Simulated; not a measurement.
# How long does B3LYP take for CH4NSb?

CH4NSb (SMILES N=[CH][SbH2]) has 7 atoms, and is taken here as neutral and with spin multiplicity 1. A geometry optimisation at the B3LYP/def2-TZVP level (136 basis functions) needed 26 s, on 2 threads of an Intel Xeon Platinum 8488C (Sapphire Rapids). Every run below took under a minute.

Neighbour distances at the start include: C–Sb 2.19 Å, C–N 1.24 Å, Sb–H 1.70 Å, N–H 1.02 Å. Geometry optimisations, run with an electronic-structure code. Settings: core potential.

| Method | Basis | Energy (hartree) | Dipole (D) | Wall time | Hardware |
| --- | --- | --- | --- | --- | --- |
| PBE-D4 | def2-SVP (74 functions) | −335.26530 | 1.38 | 19 s | 1 thread, Arm Neoverse V2 |
| B3LYP | def2-TZVP (136 functions) | −335.59021 | 1.74 | 26 s | 2 threads, Intel Xeon Platinum 8488C (Sapphire Rapids) |

No cost ratio is given, since the runs differ in hardware and settings.

The B3LYP/def2-TZVP run was launched with `dft run input.yaml --threads 2 --pin off --max-ram 3072MiB --backend cpu --events-out ev --progress --plain --runs-dir out`.

Each time is the wall time of a single run on a host shared with other jobs, which makes it rough. The program was a development build of December 2026, and later builds may differ in speed. Unless noted, its times include a search for a lower state from other starts. Results belong to these settings; their convergence is not shown here.
